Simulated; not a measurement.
# Timings for C3H7BGaN: HF and r²SCAN

C3H7BGaN has 13 atoms, and is taken here as neutral and with spin multiplicity 1. A run at the r²SCAN-D4/def2-SVP level (137 basis functions) finished in 2.5 s, on 2 threads of an Intel Xeon at 2.7 GHz. Every run below took under ten seconds.

Neighbour distances include: Ga–C 2.14 Å, C–N 1.20 Å, C–C 1.30 Å, B–N 1.38 Å. No bond of normal length joins CH3Ga and C2H4BN, which come within 2.69 Å. Single points, computed with an electronic-structure code. Hardware for each run: 2 threads of an Intel Xeon at 2.7 GHz.
- r²SCAN-D4 (def2-SVP, 137 functions; no search from other starts): 2.5 s; energy −2122.41031 hartree, HOMO–LUMO gap 2.64 eV
- HF (STO-3G, 50 functions): 2.1 s; energy −2095.13552 hartree

No cost ratio is given, since the runs differ in settings.

The r²SCAN-D4/def2-SVP run was launched with `dft run input.yaml --threads 2 --pin off --max-ram 5220MiB --events-out events.jsonl --progress --plain --runs-dir runs`.

Each time is the wall time of a single run on a shared host, where other jobs can slow it. The program was a development build of December 2026, and later builds may differ in speed. Unless noted, its times include a search for a lower state from other starts. Results belong to these settings; their convergence is not shown here.
